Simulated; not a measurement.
# How long does CCSD(T) take for CH4BeSi?

CH4BeSi (SMILES [BeH][CH]=[SiH2]) has 7 atoms, and is taken here as neutral and with spin multiplicity 1. A run at the CCSD(T)/def2-TZVPP level (148 basis functions) finished in 35 s, on 1 thread of an Intel Xeon at 2.5 GHz (Skylake/Cascade Lake). Every run below took under a minute.

Neighbour distances include: Si–C 1.73 Å, Be–C 1.65 Å, Si–H 1.49 to 1.50 Å, C–H 1.11 Å. Single points, computed with an electronic-structure code. Hardware for each run: 1 thread of an Intel Xeon at 2.5 GHz (Skylake/Cascade Lake).

| Method | Basis | Energy (hartree) | Correlation energy (hartree) | HOMO–LUMO gap (eV) | Dipole (D) | Wall time | Notes |
| --- | --- | --- | --- | --- | --- | --- | --- |
| PBE0 | def2-TZVPD (138 functions) | −344.50315 | – | 5.02 | 1.85 | 7.5 s | also forces |
| CCSD(T) | def2-TZVPP (148 functions) | −344.14237 | −0.41428 | – | – | 35 s | 6 frozen orbitals |

No ratio is drawn from the two times, since the runs differ in settings.

Another geometry was used too. Neighbour distances include: Si–C 1.76 Å, Be–C 1.68 Å, Si–H 1.46 Å, C–H 1.09 Å. Single point, computed with an electronic-structure code. Settings: def2-SVP (61 functions); no search from other starts. r²SCAN-D4 took 2.1 s on 1 thread of an Intel Xeon at 2.5 GHz (Skylake/Cascade Lake). Result: energy −344.47758 hartree.

The CCSD(T)/def2-TZVPP run was launched with `dft run input.yaml --threads 1 --pin off --max-ram 2610MiB --events-out events.jsonl --progress --plain --runs-dir runs`.

Times are wall-clock times, each measured once on a host shared with other jobs, which makes it rough. The times of the program are those of a development build of December 2026. Unless noted, its times include a search for a lower state from other starts. Results belong to these settings; their convergence is not shown here.
